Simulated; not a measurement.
# C4H6O2 at 2 levels of theory: results, times and hardware

C4H6O2 (SMILES COC=CC=O) has 12 atoms, and is taken here as neutral and with spin multiplicity 3, which need not be its ground state. A run at the PBE0/def2-SVPD level (174 basis functions) finished in 15 s, on 2 threads of an AMD EPYC 9R45 (Zen 5). Every run below took under a minute.

Neighbour distances: C–O 1.22 to 1.43 Å, C–C 1.36 to 1.46 Å, C–H 1.10 to 1.14 Å. Single point, run with an electronic-structure code. Settings: def2-SVPD (174 functions); unrestricted. PBE0 took 15 s on 2 threads of an AMD EPYC 9R45 (Zen 5). Result: energy −305.76512 hartree.

Another geometry was used too. Neighbour distances: C–O 1.21 to 1.41 Å, C–C 1.34 to 1.45 Å, C–H 1.08 to 1.11 Å. Single point, computed with an electronic-structure code. Settings: def2-SVP (114 functions); unrestricted; no search from other starts. r²SCAN-D4 took 2.5 s on 2 threads of an AMD EPYC 9R45 (Zen 5). Result: energy −305.92270 hartree.

The PBE0/def2-SVPD run was launched with `dft run input.yaml --threads 2 --pin off --max-ram 5220MiB --events-out events.jsonl --progress --plain --runs-dir runs`.

Times are wall-clock times, each measured once on a shared host, where other jobs can slow it. The program was a development build of December 2026, and later builds may differ in speed. Unless noted, its times include a search for a lower state from other starts. The results hold for the settings shown, and need not be converged.
